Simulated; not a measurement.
# Ca5Cd3F16 at 2 levels of theory: results, times and hardware

The system is a periodic cell of composition Ca5Cd3F16. A run at the r²SCAN level (96 atoms, 1×1×1 shifted k mesh) took 6.6 s, on one NVIDIA GB300 GPU and 8 threads of an Arm Neoverse V2. Every run below took under ten seconds.

Cell: 96 atoms, space group P1, edges of 10.816 Å, angles of 90°, 13.18 Å³ per atom. Single point with forces, populations and analysis of states, run with an electronic-structure code. Settings: plane waves to 500 eV with PAW; a 1×1×1 shifted k mesh; no spin polarisation; symmetry off. r²SCAN took 6.6 s on one NVIDIA GB300 GPU and 8 threads of an Arm Neoverse V2. Result: gap 5.73 eV, largest force 0.040 eV/Å.

Starting cell: 96 atoms, space group P1, edges of 10.814 Å, angles of 90°, 13.17 Å³ per atom. Relaxation of the atoms and part of the cell, run with an electronic-structure code. Further output: populations. Settings: plane waves to 420 eV with PAW; a 1×1×1 shifted k mesh; no spin polarisation; symmetry off. PBEsol took 7.4 s on one NVIDIA GB300 GPU and 8 threads of an Arm Neoverse V2. Result: relaxed volume 13.18 Å³/atom, gap 4.90 eV.

The r²SCAN run was launched with `dft run in.yaml --threads 8 --pin off --max-ram 118750MiB --runs-dir r --events-out ev --progress --plain --backend cuda --devices 0,`.

Each time is the wall time of a single run on a shared host, where other jobs can slow it. Other jobs may have used the GPU too. The times of the program are those of a development build of December 2026. Gaps are read on the k mesh, which can miss the band edges. Results belong to these settings; their convergence is not shown here.
